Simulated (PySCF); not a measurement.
Timings for C7H5F3Se: KT2 and PBE0

C7H5F3Se (SMILES FC(F)(F)C=C1C=CC([SeH])=C1) has 16 atoms, and is taken here as neutral and with spin multiplicity 1. A run at the PBE0/def2-SVP level (197 basis functions) took 15 s in PySCF, on 1 thread of an Arm Neoverse V2. Every run below took under a minute.

Neighbour distances include: C–Se 1.87 Å, C–F 1.34 to 1.35 Å, C–C 1.34 to 1.49 Å, Se–H 1.45 Å. Single point, run with PySCF 2.14.0 (with in-house routines). Settings: def2-SVP (197 functions); density fitting; continuum solvent, acetonitrile. PBE0 took 15 s on 1 thread of an Arm Neoverse V2. Result: energy −2969.20127 hartree, HOMO–LUMO gap 3.71 eV, dipole 4.19 D.

The geometry is the same as above. NMR calculation with field gradients, computed with PySCF 2.14.0 (with in-house routines). Settings: pcSseg-1 (236 functions); density fitting; continuum solvent, acetonitrile. KT2 took 31 s on 1 thread of an Arm Neoverse V2. Result: mean C shielding 55.2 ppm, mean H shielding 25.66 ppm, HOMO–LUMO gap 2.00 eV.

Each time is the wall time of a single run on a shared host, where other jobs can slow it. The results hold for the settings shown, and need not be converged.
